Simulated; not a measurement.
# Timings for Hf32BiO62: PBEsol and HSE06

The system is a supercell of composition Hf32BiO62. A run at the HSE06 level (95 atoms, 1×1×1 shifted k mesh) finished in 1.8 min, on one NVIDIA GB200 GPU and 8 threads of an Arm Neoverse V2.

Cell: 95 atoms, edges of 10.192, 10.353 and 10.541 Å, angles of 90°, 99.6° and 90°, 11.54 Å³ per atom. Single point with forces, populations and analysis of states, computed with an electronic-structure code. Settings: plane waves to 420 eV with PAW; a 1×1×1 shifted k mesh; spin-polarised; symmetry off. HSE06 took 1.8 min on one NVIDIA GB200 GPU and 8 threads of an Arm Neoverse V2. Result: gap 1.34 eV, largest force 0.265 eV/Å, net moment 1.00 μB.

Starting cell: 95 atoms, edges of 10.192, 10.353 and 10.541 Å, angles of 90°, 99.6° and 90°, 11.54 Å³ per atom. Its atoms' positions may differ from those above. Relaxation of the atoms, run with an electronic-structure code. Further output: populations. Settings: plane waves to 420 eV with PAW; a 1×1×1 shifted k mesh; spin-polarised; symmetry off. PBEsol took 19 s on one NVIDIA GB200 GPU and 8 threads of an Arm Neoverse V2. Result: gap 0.53 eV, net moment 1.00 μB.

The HSE06 run was launched with `dft run in.yaml --threads 8 --pin off --max-ram 118750MiB --runs-dir r --events-out ev --progress --plain --backend cuda --devices 0, --max-vram 170GiB`.

Times are wall-clock times, each measured once on a shared host, where other jobs can slow it. Other jobs may have used the GPU too. The times of the program are those of a development build of December 2026. With spin, its times can include a search for a lower state. Gaps lie between the cell's highest filled and lowest empty level on the k mesh. The results hold for the settings shown, and need not be converged.
